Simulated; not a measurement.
# The cost of calculations on Li32CF31

The system is a supercell of composition Li32CF31 with a charge of −1 per cell. A run at the HSE06 level (64 atoms, 1×1×1 shifted k mesh) took 13 s, on one NVIDIA GB200 GPU and 8 threads of an Arm Neoverse V2.

Cell: 64 atoms, edges of 8.015 Å, angles of 90°, 8.05 Å³ per atom. Single point with forces, populations and analysis of states, computed with an electronic-structure code. Settings: plane waves to 420 eV with PAW; a 1×1×1 shifted k mesh; spin-polarised; symmetry off. HSE06 took 13 s on one NVIDIA GB200 GPU and 8 threads of an Arm Neoverse V2. Result: gap 2.57 eV, largest force 0.047 eV/Å, net moment 2.00 μB.

Starting cell: 64 atoms, edges of 8.015 Å, angles of 90°, 8.05 Å³ per atom. Its atoms' positions may differ from those above. Relaxation of the atoms, run with an electronic-structure code. Further output: populations. Settings: plane waves to 420 eV with PAW; a 1×1×1 shifted k mesh; no spin polarisation; symmetry off. PBEsol took 28 s on 7 threads of an Arm Neoverse V2. Result: no gap.

The HSE06 run was launched with `dft run in.yaml --threads 8 --pin off --max-ram 118750MiB --runs-dir r --events-out ev --progress --plain --backend cuda --devices 0, --max-vram 170GiB`.

Each time is the wall time of a single run on a shared host, where other jobs can slow it. Other jobs may have used the GPU too. The program was a development build of December 2026, and later builds may differ in speed. With spin, its times can include a search for a lower state. Gaps lie between the cell's highest filled and lowest empty level on the k mesh. The 1×1×1 mesh is coarse, and a denser one would cost more. Results belong to these settings; their convergence is not shown here.
